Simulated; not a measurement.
B2SiH2BrF at 2 levels of theory: results, times and hardware

B2SiH2BrF (SMILES F[SiH]=BBBr) has 7 atoms, and is taken here as neutral and with spin multiplicity 1. A run at the r²SCAN-D4/def2-SVP level (102 basis functions) finished in 1.7 s, on 2 threads of an Intel Xeon Platinum 8259CL (Cascade Lake). Every run below took under ten seconds.

Neighbour distances include: B–Br 1.93 Å, Si–F 1.62 Å, B–Si 1.84 Å, B–B 1.54 Å. Single points, computed with an electronic-structure code. Each run used 2 threads of an Intel Xeon Platinum 8259CL (Cascade Lake).

Method     Basis                     Energy (hartree)  HOMO–LUMO gap (eV)  Wall time  Notes
r²SCAN-D4  def2-SVP (102 functions)  −3013.72932       1.61                1.7 s      no search from other starts
HF         STO-3G (44 functions)     −2978.11802       –                   0.38 s

No ratio is drawn from the two times, since the runs differ in settings.

The r²SCAN-D4/def2-SVP run was launched with:
    dft run input.yaml --threads 2 --pin off --max-ram 4350MiB --events-out events.jsonl --progress --plain --runs-dir runs

Each time is the wall time of a single run on a shared host, where other jobs can slow it. The program was a development build of December 2026, and later builds may differ in speed. Unless noted, its times include a search for a lower state from other starts. Results belong to these settings; their convergence is not shown here.
